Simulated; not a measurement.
NaAsH at 14 levels of theory: results, times and hardware

NaAsH has 3 atoms, and is taken here as neutral and with spin multiplicity 6, which need not be its ground state. A run at the full CI/cc-pVDZ level (50 basis functions) finished in 9.2 min, on 1 thread of an Arm Neoverse V1.

Neighbour distances: As–H 1.54 Å. No bond of normal length joins AsH and Na, which come within 3.87 Å. Single points, run with an electronic-structure code.

Method               Basis                   Energy (hartree)  Correlation energy (hartree)  Wall time  Hardware                   Notes
LDA                  cc-pVDZ (50 functions)  −2394.26066       –                             2.0 s      1 thread, Arm Neoverse V1  unrestricted
PBE                  cc-pVDZ (50 functions)  −2397.97511       –                             3.9 s      1 thread, Arm Neoverse V1  unrestricted
r²SCAN               cc-pVDZ (50 functions)  −2398.39138       –                             10 s       1 thread, Arm Neoverse V1  unrestricted
HF                   cc-pVDZ (50 functions)  −2396.37147       –                             0.75 s     1 thread, Arm Neoverse V1  unrestricted
B3LYP                cc-pVDZ (50 functions)  −2398.47954       –                             3.4 s      1 thread, Arm Neoverse V1  unrestricted
PBE0                 cc-pVDZ (50 functions)  −2398.05894       –                             3.4 s      1 thread, Arm Neoverse V1  unrestricted
ωB97M-V              cc-pVDZ (50 functions)  −2398.27468       –                             18 s       1 thread, Arm Neoverse V1  unrestricted
B2PLYP               cc-pVDZ (50 functions)  −2397.88613       –                             2.8 s      1 thread, Arm Neoverse V1  19 frozen orbitals; unrestricted
MP2                  cc-pVDZ (50 functions)  −2396.43233       −0.06086                      0.84 s     1 thread, Arm Neoverse V1  19 frozen orbitals; unrestricted
RPA@PBE              cc-pVDZ (50 functions)  −2396.50565       −0.15103                      8.5 s      1 thread, Arm Neoverse V1  19 frozen orbitals; unrestricted
FIC-NEVPT4(SD)(7,6)  6-31G (44 functions)    −2396.05654       –                             2.7 s      1 thread, Arm Neoverse V2  frozen core; restricted open-shell
CCSD(T)              cc-pVDZ (50 functions)  −2396.45035       −0.07888                      2.6 s      1 thread, Arm Neoverse V1  19 frozen orbitals; unrestricted
CCSD(T)              cc-pVTZ (91 functions)  −2396.54858       −0.09934                      15 s       1 thread, Arm Neoverse V2  19 frozen orbitals; unrestricted; also forces
CCSDT(Q)             cc-pVDZ (50 functions)  −2396.45077       −0.07930                      7.0 s      1 thread, Arm Neoverse V1  19 frozen orbitals; unrestricted
full CI              cc-pVDZ (50 functions)  −2396.45008       –                             9.2 min    1 thread, Arm Neoverse V1  19 frozen orbitals; restricted open-shell

No ratio to PBE/cc-pVDZ is drawn for the higher levels, because of different hardware or settings or searches for a lower state. CCSDT(Q)/cc-pVDZ lies 0.42 millihartree below CCSD(T)/cc-pVDZ.

The full CI/cc-pVDZ run was launched with:
    dft run in.yaml --threads 1 --pin off --events-out ev --progress --plain --max-ram 2393MiB

Each time is the wall time of a single run on a host shared with other jobs, which makes it rough. The program was a development build of December 2026, and later builds may differ in speed. Unless noted, its times include a search for a lower state from other starts. Results belong to these settings; their convergence is not shown here.
